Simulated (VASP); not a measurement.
# Timings for LaTl: PBEsol and r²SCAN

The system is a crystal of composition LaTl. A relaxation of cell and atoms at the r²SCAN level (2 atoms, 7×7×7 k mesh) finished in 6.8 min in VASP, with 1 MPI rank on an Intel Xeon. Every run below took under ten minutes.

Starting cell: 2 atoms, space group Fm-3m, edges of 4.525 Å, angles of 60°, 32.77 Å³ per atom. Relaxations of cell and atoms, computed with VASP 6.6.1. Settings: no spin polarisation.

| Method | Basis | k mesh | Relaxed volume (Å³/atom) | Gap (eV) | Wall time | Hardware |
| --- | --- | --- | --- | --- | --- | --- |
| PBEsol | PAW (La, Tl_d), 500 eV | 6×6×6 | 34.62 | none | 2.2 min | 1 MPI rank, AMD EPYC 7R13 (Zen 3) |
| r²SCAN | PAW (La, Tl_d), 550 eV | 7×7×7 | 35.95 | none | 6.8 min | 1 MPI rank, Intel Xeon |

No ratio is drawn from the two times, since the runs differ in hardware and settings. The time of r²SCAN includes a first relaxation with PBE, which took 72 s.

Each step of the r²SCAN run was launched with `mpirun -np 1 vasp_std > vasp.out`.

Each time is the wall time of a single run on a host shared with other jobs, which makes it rough. The results hold for the settings shown, and need not be converged.
